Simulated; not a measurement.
# Timings for C2H5ClZn: PBE, CCSD(T) and more

C2H5ClZn (SMILES [CH3][Zn][CH2]Cl) has 9 atoms, and is taken here as neutral and with spin multiplicity 1. A run at the CCSD(T)/def2-TZVPP level (238 basis functions) took 3.3 min, on 4 threads of an Arm Neoverse N1. Every run below took under five minutes.

Neighbour distances: Zn–C 1.94 to 1.96 Å, C–Cl 1.81 Å, C–H 1.09 Å. Single points, run with an electronic-structure code. Hardware for each run: 4 threads of an Arm Neoverse N1.

| Method | Basis | Energy (hartree) | Correlation energy (hartree) | HOMO–LUMO gap (eV) | Dipole (D) | Wall time | Notes |
| --- | --- | --- | --- | --- | --- | --- | --- |
| PBE-D4 | def2-TZVPP (238 functions) | −2318.28928 | – | 4.68 | 1.99 | 3.9 s | also forces |
| r²SCAN-D4 | def2-TZVPP (238 functions) | −2318.75713 | – | 5.23 | 2.12 | 7.5 s | also forces |
| B3LYP-D4 | def2-TZVPP (238 functions) | −2318.93240 | – | 6.16 | 2.11 | 8.0 s | also forces |
| PBE0-D4 | def2-TZVPP (238 functions) | −2318.35554 | – | 6.66 | – | 5.5 s |  |
| ωB97X-V | def2-TZVPP (238 functions) | −2318.59022 | – | 10.73 | – | 13 s |  |
| B2PLYP | def2-TZVPP (238 functions) | −2318.36278 | – | – | – | 8.5 s | 16 frozen orbitals |
| MP2 | def2-QZVPP (434 functions) | −2317.16694 | −1.14040 | – | – | 28 s | 16 frozen orbitals |
| CCSD(T) | def2-TZVPP (238 functions) | −2317.06052 | −1.09196 | – | – | 3.3 min | 16 frozen orbitals |

On like hardware and at like settings, r²SCAN-D4/def2-TZVPP took about 1.9 times as long as PBE-D4/def2-TZVPP, and B3LYP-D4/def2-TZVPP about 2.1 times. No ratio to PBE-D4/def2-TZVPP is drawn for the other higher levels, since the runs differ in settings.

The CCSD(T)/def2-TZVPP run was launched with `dft run in.yaml --threads 4 --pin off --events-out ev --progress --plain --max-ram 10444MiB`.

Times are wall-clock times, each measured once on a shared host, where other jobs can slow it. The times of the program are those of a development build of December 2026. Unless noted, its times include a search for a lower state from other starts. The results hold for the settings shown, and need not be converged.
